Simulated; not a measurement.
# Timings for TiH4Se2O2: PBE, CCSD(T) and more

TiH4Se2O2 (SMILES [OH][Ti]([OH])([SeH])[SeH]) has 9 atoms, and is taken here as neutral and with spin multiplicity 1. A run at the CCSD(T)/def2-TZVPP level (278 basis functions) needed 12 s, on one NVIDIA H100 GPU and 2 threads of an AMD EPYC 7R13 (Zen 3). Every run below took under a minute.

Neighbour distances: Ti–Se 2.43 Å, Ti–O 1.76 to 1.77 Å, Se–H 1.47 Å, O–H 0.96 Å. Single points, computed with an electronic-structure code. Each run used one NVIDIA H100 GPU and 2 threads of an AMD EPYC 7R13 (Zen 3).

| Method | Basis | Energy (hartree) | Correlation energy (hartree) | HOMO–LUMO gap (eV) | Dipole (D) | Wall time | Notes |
| --- | --- | --- | --- | --- | --- | --- | --- |
| PBE-D4 | def2-TZVPP (278 functions) | −5804.62875 | – | 2.55 | 2.65 | 2.4 s | also forces |
| r²SCAN-D4 | def2-TZVPP (278 functions) | −5805.59637 | – | 2.87 | 2.71 | 3.0 s | also forces |
| B3LYP-D4 | def2-TZVPP (278 functions) | −5805.80993 | – | 4.04 | 2.64 | 2.2 s | also forces |
| PBE0-D4 | def2-TZVPP (278 functions) | −5804.77580 | – | 4.49 | – | 2.4 s |  |
| ωB97X-V | def2-TZVPP (278 functions) | −5805.07084 | – | 8.72 | – | 2.8 s |  |
| B2PLYP | def2-TZVPP (278 functions) | −5804.69092 | – | – | – | 2.7 s | 25 frozen orbitals |
| MP2 | def2-QZVPP (505 functions) | −5802.67671 | −2.16472 | – | – | 6.0 s | 25 frozen orbitals |
| CCSD(T) | def2-TZVPP (278 functions) | −5801.95369 | −1.55825 | – | – | 12 s | 25 frozen orbitals |

No ratio to PBE-D4/def2-TZVPP is drawn for the higher levels, because of different settings or a GPU on a shared host.

Another geometry was used too. Neighbour distances: Ti–Se 2.43 to 2.44 Å, Ti–O 1.77 Å, Se–H 1.47 Å, O–H 0.96 Å. Single points, computed with an electronic-structure code. Settings: def2-TZVPP (278 functions). Each one ran with 4 threads of an Arm Neoverse V2.

| Method | Energy (hartree) | Correlation energy (hartree) | HOMO–LUMO gap (eV) | Wall time | Notes |
| --- | --- | --- | --- | --- | --- |
| LDA | −5795.76277 | – | 2.46 | 2.9 s |  |
| RPA@PBE | −5802.51777 | −2.25381 | – | 13 s | 25 frozen orbitals |

On like hardware and at like settings, RPA@PBE took about 4.3 times as long as LDA.

The CCSD(T)/def2-TZVPP run was launched with `dft run in.yaml --threads 2 --pin off --events-out ev --progress --plain --max-ram 22528MiB --backend cuda --devices 0, --max-vram 18GiB`.

Each time is the wall time of a single run on a host shared with other jobs, which makes it rough. Other jobs may have used the GPU too. The program was a development build of December 2026, and later builds may differ in speed. Unless noted, its times include a search for a lower state from other starts. The results hold for the settings shown, and need not be converged.
